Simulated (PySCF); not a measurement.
What CAM-B3LYP and PBE0 cost for KH2F2

KH2F2 has 5 atoms, and is taken here with a charge of +1 and with spin multiplicity 1. An NMR calculation at the PBE0/pcSseg-2 level (150 basis functions) needed 5.0 s in PySCF, on 1 thread of an AMD EPYC 9R45 (Zen 5).

Neighbour distances: K–F 2.58 Å, F–H 0.93 Å. TDDFT calculation with polarisability, run with PySCF 2.14.0 (with in-house routines). Settings: def2-SVPD (89 functions); density fitting. CAM-B3LYP (6 singlets and 2 triplets) took 2.1 s on 1 thread of an AMD EPYC 9R45 (Zen 5). Result: lowest singlet excitation 10.84 eV, HOMO–LUMO gap 14.36 eV.

The geometry is the same as above. NMR calculation with field gradients, run with PySCF 2.14.0 (with in-house routines). Settings: pcSseg-2 (150 functions); density fitting. PBE0 took 5.0 s on 1 thread of an AMD EPYC 9R45 (Zen 5). Result: mean H shielding 26.78 ppm, HOMO–LUMO gap 12.17 eV.

Times are wall-clock times, each measured once on a shared host, where other jobs can slow it. Results belong to these settings; their convergence is not shown here.
